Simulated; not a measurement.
# CH6BGaOSeSi at 11 levels of theory: results, times and hardware

CH6BGaOSeSi has 12 atoms, and is taken here as neutral and with spin multiplicity 1. A run at the CCSD(T)/def2-TZVPP level (315 basis functions) needed 22 s, on one NVIDIA H100 GPU and 2 threads of an AMD EPYC 7R13 (Zen 3). Every run below took under a minute.

Neighbour distances include: C–Se 1.77 Å, Ga–O 1.82 Å, Ga–B 2.14 Å, Si–C 1.91 Å. Single points, run with an electronic-structure code. Each run used one NVIDIA H100 GPU and 2 threads of an AMD EPYC 7R13 (Zen 3).

| Method | Basis | Energy (hartree) | Correlation energy (hartree) | HOMO–LUMO gap (eV) | Dipole (D) | Wall time | Notes |
| --- | --- | --- | --- | --- | --- | --- | --- |
| LDA | def2-TZVPP (315 functions) | −4748.95046 | – | 1.73 | – | 10 s |  |
| BLYP-D4 | def2-TZVPP (315 functions) | −4757.82894 | – | 1.77 | – | 7.5 s |  |
| B97M-V | def2-TZVPP (315 functions) | −4756.85860 | – | 2.20 | – | 11 s |  |
| r²SCAN-D4 | def2-TZVPP (315 functions) | −4757.63002 | – | 2.11 | 5.25 | 8.0 s | also forces |
| HSE06-D4 | def2-TZVPP (315 functions) | −4756.92215 | – | 2.89 | – | 12 s |  |
| PBE0-D4 | def2-TZVPP (315 functions) | −4756.93434 | – | 3.64 | – | 9.0 s |  |
| r²SCAN0-D4 | def2-TZVPP (315 functions) | −4757.57026 | – | 3.85 | – | 10 s |  |
| PBE-QIDH | def2-TZVPP (315 functions) | −4756.16102 | – | – | – | 14 s | 26 frozen orbitals |
| MP2 | def2-QZVPP (599 functions) | −4754.80604 | −1.73465 | – | – | 20 s | 26 frozen orbitals |
| RPA@PBE | def2-TZVPP (315 functions) | −4754.69117 | −1.83230 | – | – | 7.0 s | 26 frozen orbitals |
| CCSD(T) | def2-TZVPP (315 functions) | −4754.19377 | −1.22546 | – | – | 22 s | 26 frozen orbitals |

No ratio to LDA/def2-TZVPP is drawn for the higher levels, because of different settings or a GPU on a shared host.

The CCSD(T)/def2-TZVPP run was launched with `dft run in.yaml --threads 2 --pin off --events-out ev --progress --plain --max-ram 32768MiB --backend cuda --devices 0, --max-vram 18GiB`.

Times are wall-clock times, each measured once on a host shared with other jobs, which makes it rough. Other jobs may have used the GPU too. The times of the program are those of a development build of December 2026. Unless noted, its times include a search for a lower state from other starts. The results hold for the settings shown, and need not be converged.
